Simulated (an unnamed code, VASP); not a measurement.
# ZnCl2 at 5 levels of theory: results, times and hardware

The system is a crystal of composition ZnCl2. A run at the G₀W₀@PBE level (3 atoms, 4×4×4 k mesh) needed 23 min in VASP, with 1 MPI rank on an Intel Xeon Platinum 8488C (Sapphire Rapids).

Cell: 3 atoms, space group R-3m, edges of 6.157 Å, angles of 33.4°, 20.95 Å³ per atom. Single points with forces, stress and bands on a path, computed with the unnamed code. Settings: no spin polarisation.
- PBE (plane waves to 420 eV with PAW; 8×8×8 mesh; also fields on a grid): gap 4.30 eV, pressure 3.0 GPa, largest force 0.117 eV/Å
- r²SCAN (plane waves to 500 eV with PAW; 8×8×8 mesh): gap 4.99 eV, pressure 0.9 GPa, largest force 0.019 eV/Å
- HSE06 (plane waves to 420 eV with PAW; 6×6×6 mesh): gap 5.85 eV, pressure 1.8 GPa, largest force 0.031 eV/Å

No ratio to PBE is drawn for r²SCAN or HSE06, since the runs differ in hardware or settings.

Another cell: 3 atoms, space group R-3m, edges of 6.310 Å, angles of 34.8°, 24.35 Å³ per atom. Single points, run with VASP 6.6.1. Settings: a 4×4×4 k mesh; no spin polarisation.
- PBE (plane waves to 500 eV with PAW (Cl_GW, Zn_GW); also forces and stress): 49 s with 1 MPI rank on an Intel Xeon Platinum 8488C (Sapphire Rapids); gap 3.18 eV, pressure −5.9 GPa, largest force 1.104 eV/Å
- HSE06-D3(BJ) (plane waves to 500 eV with PAW (Cl, Zn); PRECFOCK = Fast; also forces, stress and field gradients): 22 min with 1 MPI rank on an Intel Xeon 6975P-C (Granite Rapids); gap 4.60 eV, pressure −8.5 GPa, largest force 1.281 eV/Å
- G₀W₀@PBE (plane waves to 500 eV with PAW (Cl_GW, Zn_GW); 110 bands; screening to 100 eV; PRECFOCK = Fast): 23 min with 1 MPI rank on an Intel Xeon Platinum 8488C (Sapphire Rapids); gap 5.01 eV

No ratio to PBE is drawn for HSE06-D3(BJ) or G₀W₀@PBE, since the runs differ in hardware or settings. The 5.01 eV of G₀W₀@PBE is a quasiparticle gap; its starting point has 3.18 eV. The forces show that the atoms are well away from equilibrium. The time of HSE06-D3(BJ) includes a first step with PBE, which took 21 s. Of the 23 min for G₀W₀@PBE, the GW step itself took 19 min.

Each step of the G₀W₀@PBE run was launched with `mpirun -np 1 vasp_std > vasp.out`.

Times are wall-clock times, each measured once on a host shared with other jobs, which makes it rough. Gaps are read on the k mesh, which can miss the band edges. The results hold for the settings shown, and need not be converged.
